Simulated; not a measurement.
# Timings for CH2FS: r²SCAN and PBE0

CH2FS (SMILES FC=[SH+]) has 5 atoms, and is taken here with a charge of +1 and with spin multiplicity 3, which need not be its ground state. A run at the PBE0/def2-TZVPD level (141 basis functions) took 2.4 s, on 2 threads of an Intel Xeon at 2.7 GHz. Every run below took under ten seconds.

Neighbour distances: C–S 1.64 Å, C–F 1.27 Å, S–H 1.36 Å, C–H 1.09 Å. Single point, computed with an electronic-structure code. Settings: def2-TZVPD (141 functions); unrestricted. PBE0 took 2.4 s on 2 threads of an Intel Xeon at 2.7 GHz. Result: energy −536.65280 hartree.

Another geometry was used too. Neighbour distances: C–S 1.64 Å, C–F 1.28 Å, S–H 1.36 Å, C–H 1.09 Å. Single point, computed with an electronic-structure code. Settings: def2-SVP (56 functions); unrestricted; no search from other starts. r²SCAN-D4 took 0.85 s on 2 threads of an Intel Xeon at 2.7 GHz. Result: energy −536.53050 hartree.

The PBE0/def2-TZVPD run was launched with `dft run input.yaml --threads 2 --pin off --max-ram 4350MiB --events-out events.jsonl --progress --plain --runs-dir runs`.

Times are wall-clock times, each measured once on a shared host, where other jobs can slow it. The times of the program are those of a development build of December 2026. Unless noted, its times include a search for a lower state from other starts. Results belong to these settings; their convergence is not shown here.
